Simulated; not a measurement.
Timings for C2H6ISb: PBE, CCSD(T) and more

C2H6ISb has 10 atoms, and is taken here with a charge of +1 and with spin multiplicity 2. A run at the CCSD(T)/def2-SVP level (110 basis functions) needed 2.0 min, on 2 threads of an Arm Neoverse V2, building on an earlier run. Every run below took under five minutes.

Neighbour distances: Sb–I 2.79 Å, C–Sb 2.19 Å, C–H 1.10 Å. Single points, computed with an electronic-structure code. Settings: unrestricted; no search from other starts; core potential. Hardware for each run: 2 threads of an Arm Neoverse V2.

Method     Basis                      Energy (hartree)  Correlation energy (hartree)  Wall time  Notes
PBE-D4     def2-TZVP (198 functions)  −617.42888        –                             7.0 s      started from an earlier run
r²SCAN-D4  def2-TZVP (198 functions)  −617.70892        –                             16 s       started from an earlier run
PBE0-D4    def2-TZVP (198 functions)  −617.47072        –                             15 s       started from an earlier run
RPA@HF     def2-SVPD (155 functions)  −615.45338        −0.63376                      9.5 s      10 frozen orbitals
CCSD(T)    def2-SVP (110 functions)   −615.39643        −0.58342                      2.0 min    10 frozen orbitals; started from an earlier run

No ratio to PBE-D4/def2-TZVP is drawn for the higher levels, because of different settings or a start from an earlier run.

The CCSD(T)/def2-SVP run was launched with:
    dft run in.yaml --threads 2 --pin off --events-out ev --progress --plain --max-ram 4352MiB

Times are wall-clock times, each measured once on a shared host, where other jobs can slow it. The program was a development build of December 2026, and later builds may differ in speed. Results belong to these settings; their convergence is not shown here.
